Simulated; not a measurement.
# K8BeTa8O24: results and run times by method

The system is a supercell of composition K8BeTa8O24 with a charge of +1 per cell. A run at the HSE06 level (41 atoms, 1×1×1 shifted k mesh) needed 13 s, on one NVIDIA GB200 GPU and 8 threads of an Arm Neoverse V2. Every run below took under a minute.

Cell: 41 atoms, edges of 7.971 Å, angles of 90°, 12.35 Å³ per atom. Single point with forces, populations and analysis of states, computed with an electronic-structure code. Settings: plane waves to 420 eV with PAW; a 1×1×1 shifted k mesh; spin-polarised; symmetry off. HSE06 took 13 s on one NVIDIA GB200 GPU and 8 threads of an Arm Neoverse V2. Result: gap 0.75 eV, largest force 0.182 eV/Å, net moment 1.00 μB.

At one k point in this cell, the results of HSE06 may be off.

Starting cell: 41 atoms, edges of 7.971 Å, angles of 90°, 12.35 Å³ per atom. Its atoms' positions may differ from those above. Relaxation of the atoms, computed with an electronic-structure code. Further output: populations. Settings: plane waves to 420 eV with PAW; a 1×1×1 shifted k mesh; spin-polarised; symmetry off. PBEsol took 6.7 s on one NVIDIA GB200 GPU and 8 threads of an Arm Neoverse V2. Result: gap 0.14 eV, net moment 1.00 μB.

The HSE06 run was launched with `dft run in.yaml --threads 8 --pin off --max-ram 118750MiB --runs-dir r --events-out ev --progress --plain --backend cuda --devices 0, --max-vram 170GiB`.

Each time is the wall time of a single run on a shared host, where other jobs can slow it. Other jobs may have used the GPU too. The program was a development build of December 2026, and later builds may differ in speed. With spin, its times can include a search for a lower state. Gaps lie between the cell's highest filled and lowest empty level on the k mesh. The 1×1×1 mesh is coarse, and a denser one would cost more. Results belong to these settings; their convergence is not shown here.
